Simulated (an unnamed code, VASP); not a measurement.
# Timings for CO2: PBE, G₀W₀@HSE06 and more

The system is a crystal of composition CO2. A run at the G₀W₀@HSE06 level (6 atoms, 4×4×4 k mesh) needed 17 s in the unnamed code, on one NVIDIA H100 GPU and 2 threads of an AMD EPYC 7R13 (Zen 3).

Cell: 6 atoms, space group I-42d, edges of 4.109 Å, angles of 122.6°, 122.6° and 85.6°, 7.84 Å³ per atom. Single points, run with the unnamed code. Settings: no spin polarisation.

| Method | Basis | k mesh | Gap (eV) | Pressure (GPa) | Largest force (eV/Å) | Wall time | Hardware | Notes |
| --- | --- | --- | --- | --- | --- | --- | --- | --- |
| PBE | PAW, 420 eV | 9×9×9 | 7.72 | −0.4 | 0.016 | 1.3 s | 2 threads, AMD EPYC 9R45 (Zen 5) | also forces, stress and fields on a grid |
| r²SCAN | PAW, 500 eV | 6×6×6 | 8.51 | −7.9 | 0.272 | 4.5 s | 2 threads, Arm Neoverse V1 | also forces and stress |
| HSE06 | PAW, 420 eV | 6×6×6 | 9.89 | −11.7 | 0.684 | 33 s | 1 × NVIDIA H100 + 2 threads, AMD EPYC 7R13 (Zen 3) | also forces, stress and bands on a path |
| PBE0 | PAW, 420 eV | 6×6×6 | 10.68 | −11.8 | 0.681 | 1.8 min | 1 × NVIDIA H100 + 2 threads, AMD EPYC 7R13 (Zen 3) | also forces, stress, bands on a path and fields on a grid |
| G₀W₀@HSE06 | PAW, 420 eV | 4×4×4 | 11.38 | – | – | 17 s | 1 × NVIDIA H100 + 2 threads, AMD EPYC 7R13 (Zen 3) | 106 empty bands; screening to 100 eV; contour deformation |
| G₀W₀@PBEsol | PAW, 420 eV | 4×4×4 | 10.61 | – | – | 12 s | 1 × NVIDIA H100 + 2 threads, AMD EPYC 7R13 (Zen 3) | 236 empty bands; screening to 170 eV; contour deformation |

No ratio to PBE is drawn for the higher levels, since the runs differ in hardware and settings. The 11.38 eV of G₀W₀@HSE06 is a quasiparticle gap; its starting point has 9.89 eV.

The starting cell is the same as above. Relaxations of cell and atoms, computed with VASP 6.6.1. Settings: plane waves to 600 eV with PAW (C, O); a 9×9×9 k mesh; no spin polarisation.

| Method | Relaxed volume (Å³/atom) | Gap (eV) |
| --- | --- | --- |
| PBEsol | 7.62 | 7.58 |
| r²SCAN-D4 | 7.55 | 8.48 |

The cell relaxes to 7.55 Å³ per atom with r²SCAN-D4, against 7.62 with PBEsol.

Starting cell: 6 atoms, space group I-42d, edges of 3.990 Å, angles of 123°, 123° and 84.9°, 7.12 Å³ per atom. Relaxation of cell and atoms, computed with the unnamed code. Further output: fields on a grid. Settings: plane waves to 600 eV with PAW; a 5×5×5 k mesh; no spin polarisation. HSE06 took 3.1 min on 2 threads of an Arm Neoverse V1. Result: relaxed volume 7.54 Å³/atom, gap 10.14 eV.

The HSE06 (relaxation) run was launched with `dft run input.yaml --threads 2 --pin off --max-ram 6144MiB --backend cpu --events-out ev --progress --plain --runs-dir out`.

Times are wall-clock times, each measured once on a host shared with other jobs, which makes it rough. Other jobs may have used the GPU too. The unnamed code was a development build of December 2026, and later builds may differ in speed. Gaps are read on the k mesh, which can miss the band edges. Results belong to these settings; their convergence is not shown here.
